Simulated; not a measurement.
# How long does PBE0 take for BSiH5OF?

BSiH5OF (SMILES FB[OH+][SiH3]) has 9 atoms, and is taken here with a charge of +1 and with spin multiplicity 3, which need not be its ground state. A run at the PBE0/def2-TZVPD level (205 basis functions) needed 30 s, on 2 threads of an Intel Xeon 6975P-C (Granite Rapids). Every run below took under a minute.

Neighbour distances include: Si–O 1.88 Å, B–F 1.29 Å, B–O 1.43 Å, Si–H 1.48 Å. Single point, run with an electronic-structure code. Settings: def2-TZVPD (205 functions); unrestricted. PBE0 took 30 s on 2 threads of an Intel Xeon 6975P-C (Granite Rapids). Result: energy −491.73040 hartree.

Another geometry was used too. Neighbour distances include: Si–O 1.88 Å, B–F 1.29 Å, B–O 1.38 Å, Si–H 1.45 to 1.46 Å. Single point, run with an electronic-structure code. Settings: def2-SVP (85 functions); unrestricted; no search from other starts. r²SCAN-D4 took 1.7 s on 2 threads of an Intel Xeon 6975P-C (Granite Rapids). Result: energy −491.59699 hartree.

The PBE0/def2-TZVPD run was launched with `dft run input.yaml --threads 2 --pin off --max-ram 4350MiB --events-out events.jsonl --progress --plain --runs-dir runs`.

Each time is the wall time of a single run on a host shared with other jobs, which makes it rough. The program was a development build of December 2026, and later builds may differ in speed. Unless noted, its times include a search for a lower state from other starts. The results hold for the settings shown, and need not be converged.
